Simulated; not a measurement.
# Timings for Zn35H2O36: PBE, HSE06 and more

The system is a supercell of composition Zn35H2O36. A run at the HSE06 level (73 atoms, 1×1×1 k mesh) needed 3.1 min, on 8 threads of an Intel Xeon at 2.5 GHz (Skylake/Cascade Lake), building on an earlier run. Every run below took under five minutes.

Cell: 73 atoms, edges of 9.840, 9.840 and 10.588 Å, angles of 90°, 90° and 120°, 12.16 Å³ per atom. Single points with forces, run with an electronic-structure code. Settings: no spin polarisation.

| Method | Basis | k mesh | Gap (eV) | Largest force (eV/Å) | Wall time | Hardware | Notes |
| --- | --- | --- | --- | --- | --- | --- | --- |
| PBE | PAW (an earlier set), 420 eV | 2×2×2 shifted | 1.64 | 0.106 | 1.9 min | 8 threads, Intel Xeon at 2.5 GHz (Skylake/Cascade Lake) | started from an earlier run; also populations and analysis of states |
| r²SCAN | PAW (an earlier set), 500 eV | 2×2×2 shifted | 2.02 | 0.292 | 2.8 min | 8 threads, Intel Xeon at 2.5 GHz (Skylake/Cascade Lake) |  |
| HSE06 | PAW (an earlier set), 420 eV | 1×1×1 | 2.46 | 0.578 | 3.1 min | 8 threads, Intel Xeon at 2.5 GHz (Skylake/Cascade Lake) | started from an earlier run; also populations and analysis of states |
| HSE06 | PAW (an earlier set), 420 eV | 1×1×1 | 2.46 | 0.578 | 14 s | 1 × NVIDIA H100 + 4 threads, AMD EPYC 7R13 (Zen 3) | started from an earlier run; also populations and analysis of states |

No ratio to PBE is drawn for r²SCAN, HSE06 (CPU) or HSE06 (GPU), since the runs differ in hardware or settings.

The HSE06 (CPU) run was launched with `dft run input.yaml --threads 8 --pin off --max-ram 19783MiB --backend cpu --events-out ev --progress --plain --runs-dir out`.

Each time is the wall time of a single run on a shared host, where other jobs can slow it. Other jobs may have used the GPU too. The times of the program are those of a development build of December 2026. Gaps lie between the cell's highest filled and lowest empty level on the k mesh. The 1×1×1 mesh is coarse, and a denser one would cost more. Results belong to these settings; their convergence is not shown here.
